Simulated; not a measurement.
# CH2ClIOSi: results and run times by method

CH2ClIOSi (SMILES Cl[Si]1(I)CO1) has 7 atoms, and is taken here as neutral and with spin multiplicity 1. A run at the CCSD(T)/def2-TZVPP level (224 basis functions) finished in 82 s, on 4 threads of an Intel Xeon Platinum 8488C (Sapphire Rapids).

Neighbour distances include: Si–I 2.40 Å, Si–Cl 2.02 Å, Si–O 1.64 Å, Si–C 1.79 Å. Single points, computed with an electronic-structure code. Settings: core potential. Each one ran with 4 threads of an Intel Xeon Platinum 8488C (Sapphire Rapids).

| Method | Basis | Energy (hartree) | Correlation energy (hartree) | HOMO–LUMO gap (eV) | Dipole (D) | Wall time | Notes |
| --- | --- | --- | --- | --- | --- | --- | --- |
| BLYP-D4 | def2-TZVPP (224 functions) | −1162.01472 | – | 4.36 | – | 1.3 s |  |
| revPBE-D4 | def2-TZVPP (224 functions) | −1161.96866 | – | 4.44 | – | 1.3 s |  |
| B97M-V | def2-TZVPP (224 functions) | −1161.85830 | – | 5.06 | – | 4.7 s |  |
| r²SCAN-D4 | def2-TZVPP (224 functions) | −1162.09313 | – | 4.94 | 1.47 | 2.8 s | also forces |
| HSE06-D4 | def2-TZVPP (224 functions) | −1161.68820 | – | 5.75 | – | 2.5 s |  |
| LC-ωPBE | def2-TZVPP (224 functions) | −1161.83069 | – | 11.38 | – | 1.8 s |  |
| PBE0-D4 | def2-TZVPP (224 functions) | −1161.70945 | – | 6.52 | – | 2.3 s |  |
| B2PLYP | def2-TZVPP (224 functions) | −1161.58763 | – | – | – | 3.8 s | 16 frozen orbitals |
| MP2 | def2-QZVPP (396 functions) | −1160.58872 | −1.42648 | – | – | 11 s | 16 frozen orbitals |
| RPA@PBE | def2-TZVPP (224 functions) | −1160.79746 | −1.72623 | – | – | 3.4 s | 16 frozen orbitals |
| CCSD(T) | def2-TZVPP (224 functions) | −1160.36830 | −1.23462 | – | – | 82 s | 16 frozen orbitals |

With matching settings and hardware, B2PLYP/def2-TZVPP took about 2.9 times as long as BLYP-D4/def2-TZVPP, RPA@PBE/def2-TZVPP about 2.6 times and CCSD(T)/def2-TZVPP about 63 times. No ratio to BLYP-D4/def2-TZVPP is drawn for r²SCAN-D4/def2-TZVPP or MP2/def2-QZVPP, since the runs differ in settings.

The CCSD(T)/def2-TZVPP run was launched with `dft run in.yaml --threads 4 --pin off --events-out ev --progress --plain --max-ram 10444MiB`.

Times are wall-clock times, each measured once on a host shared with other jobs, which makes it rough. The times of the program are those of a development build of December 2026. Unless noted, its times include a search for a lower state from other starts. The results hold for the settings shown, and need not be converged.
